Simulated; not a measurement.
# How long does CCSD(T) take for C2H3SSi?

C2H3SSi has 7 atoms, and is taken here with a charge of −1 and with spin multiplicity 1. A run at the CCSD(T)/def2-TZVPPD level (224 basis functions) took 2.4 min, on 2 threads of an Arm Neoverse V1. Every run below took under five minutes.

Neighbour distances: C–S 1.60 Å, Si–C 1.74 to 1.76 Å, Si–H 1.49 Å, C–H 1.09 Å. Single points, computed with an electronic-structure code. Settings: def2-TZVPPD (224 functions). Hardware for each run: 2 threads of an Arm Neoverse V1.

| Method | Energy (hartree) | Correlation energy (hartree) | HOMO–LUMO gap (eV) | Wall time | Notes |
| --- | --- | --- | --- | --- | --- |
| PBE-D4 | −765.27183 | – | – | 4.5 s |  |
| r²SCAN-D4 | −765.58295 | – | – | 9.5 s |  |
| B3LYP-D4 | −765.73607 | – | – | 10 s |  |
| PBE0-D4 | −765.32530 | – | 1.96 | 7.0 s |  |
| ωB97M-V | −765.60096 | – | – | 46 s |  |
| CCSD(T) | −764.58641 | −0.69864 | – | 2.4 min | 12 frozen orbitals |

At the same numerical settings on the same kind of machine, r²SCAN-D4 took about 2.1 times as long as PBE-D4, ωB97M-V about 10 times and CCSD(T) about 32 times. The highest filled level lies above zero in at least one run, where the extra charge is then held only by the finite basis.

The CCSD(T) run was launched with `dft run in.yaml --threads 2 --pin off --events-out ev --progress --plain --max-ram 4352MiB`.

Times are wall-clock times, each measured once on a host shared with other jobs, which makes it rough. The times of the program are those of a development build of December 2026. Unless noted, its times include a search for a lower state from other starts. Results belong to these settings; their convergence is not shown here.
